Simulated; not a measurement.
How long does r²SCAN take for GeSiH4OCl?

GeSiH4OCl (SMILES [Cl][GeH2].[O][SiH2]) has 8 atoms, and is taken here as neutral and with spin multiplicity 2. A run at the r²SCAN-D4/def2-SVP level (102 basis functions) needed 2.5 s, on 2 threads of an Intel Xeon 6975P-C (Granite Rapids). Every run below took under ten seconds.

Neighbour distances: Ge–Cl 2.16 Å, Si–O 1.51 Å, Ge–H 1.59 to 1.64 Å, Si–H 1.45 Å. No bond of normal length joins GeH2Cl and SiH2O, which come within 2.66 Å. Single points, run with an electronic-structure code. Settings: unrestricted. Each run used 2 threads of an Intel Xeon 6975P-C (Granite Rapids).

Method     Basis                     Energy (hartree)  Wall time  Notes
r²SCAN-D4  def2-SVP (102 functions)  −2903.63917       2.5 s      no search from other starts
HF         STO-3G (45 functions)     −2868.02196       0.88 s

No cost ratio is given, since the runs differ in settings. ⟨S²⟩ of the unrestricted determinant reaches 1.22, against 0.75 for a pure spin state.

The r²SCAN-D4/def2-SVP run was launched with:
    dft run input.yaml --threads 2 --pin off --max-ram 4350MiB --events-out events.jsonl --progress --plain --runs-dir runs

Each time is the wall time of a single run on a host shared with other jobs, which makes it rough. The times of the program are those of a development build of December 2026. Unless noted, its times include a search for a lower state from other starts. The results hold for the settings shown, and need not be converged.
